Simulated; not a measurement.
# TiNH6O3F at 2 levels of theory: results, times and hardware

TiNH6O3F has 12 atoms, and is taken here as neutral and with spin multiplicity 1. A geometry optimisation at the BHLYP/def2-SVP level (131 basis functions) finished in 93 s, on 4 threads of an Arm Neoverse V1.

Neighbour distances at the start include: Ti–O 1.76 to 1.77 Å, Ti–N 2.01 Å, F–H 0.92 Å, O–H 0.95 to 0.96 Å. No bond of normal length joins TiNH5O3 and HF, which come within 2.10 Å. Geometry optimisation, computed with an electronic-structure code. Settings: def2-SVP (131 functions). BHLYP took 93 s on 4 threads of an Arm Neoverse V1. Result: energy −1232.90661 hartree, dipole 1.73 D.

Neighbour distances at the start include: Ti–O 1.80 to 1.81 Å, Ti–N 2.02 Å, F–H 0.93 Å, O–H 0.97 Å. No bond of normal length joins TiNH5O3 and HF, which come within 2.25 Å. Geometry optimisation, computed with an electronic-structure code. Settings: def2-SVP (131 functions). PBE took 53 s on 4 threads of an Intel Xeon Platinum 8175M (Skylake). Result: energy −1232.57557 hartree, dipole 6.23 D.

The BHLYP run was launched with `dft run input.yaml --threads 4 --pin off --max-ram 5120MiB --backend cpu --events-out ev --progress --plain --runs-dir out`.

Each time is the wall time of a single run on a shared host, where other jobs can slow it. The program was a development build of December 2026, and later builds may differ in speed. Unless noted, its times include a search for a lower state from other starts. Results belong to these settings; their convergence is not shown here.
